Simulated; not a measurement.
# Timings for Si4S4: PBE, CCSD(T) and more

Si4S4 has 8 atoms, and is taken here as neutral and with spin multiplicity 1. A run at the CCSD(T)/def2-SVP level (144 basis functions) finished in 10 s, on 4 threads of an Intel Xeon 6975P-C (Granite Rapids), building on an earlier run. Every run below took under a minute.

Neighbour distances: Si–S 2.08 to 2.42 Å, Si–Si 2.42 Å. Single points, run with an electronic-structure code. Settings: no search from other starts; started from an earlier run. Hardware for each run: 4 threads of an Intel Xeon 6975P-C (Granite Rapids).

| Method | Basis | Energy (hartree) | Correlation energy (hartree) | HOMO–LUMO gap (eV) | Dipole (D) | Wall time | Notes |
| --- | --- | --- | --- | --- | --- | --- | --- |
| PBE-D4 | def2-TZVP (296 functions) | −2749.74864 | – | 1.34 | 1.71 | 3.5 s | also forces |
| r²SCAN-D4 | def2-TZVP (296 functions) | −2750.75575 | – | 1.44 | – | 6.0 s |  |
| PBE0-D4 | def2-TZVP (296 functions) | −2749.94641 | – | 2.73 | – | 7.5 s |  |
| B2PLYP | def2-TZVP (296 functions) | −2749.96368 | – | – | – | 10 s | 40 frozen orbitals |
| CCSD(T) | def2-SVP (144 functions) | −2746.00755 | −0.96204 | – | – | 10 s | 40 frozen orbitals |

No ratio to PBE-D4/def2-TZVP is drawn for the higher levels, since the runs differ in settings.

The CCSD(T)/def2-SVP run was launched with `dft run in.yaml --threads 4 --pin off --events-out ev --progress --plain --max-ram 4787MiB`.

Times are wall-clock times, each measured once on a host shared with other jobs, which makes it rough. The times of the program are those of a development build of December 2026. The results hold for the settings shown, and need not be converged.
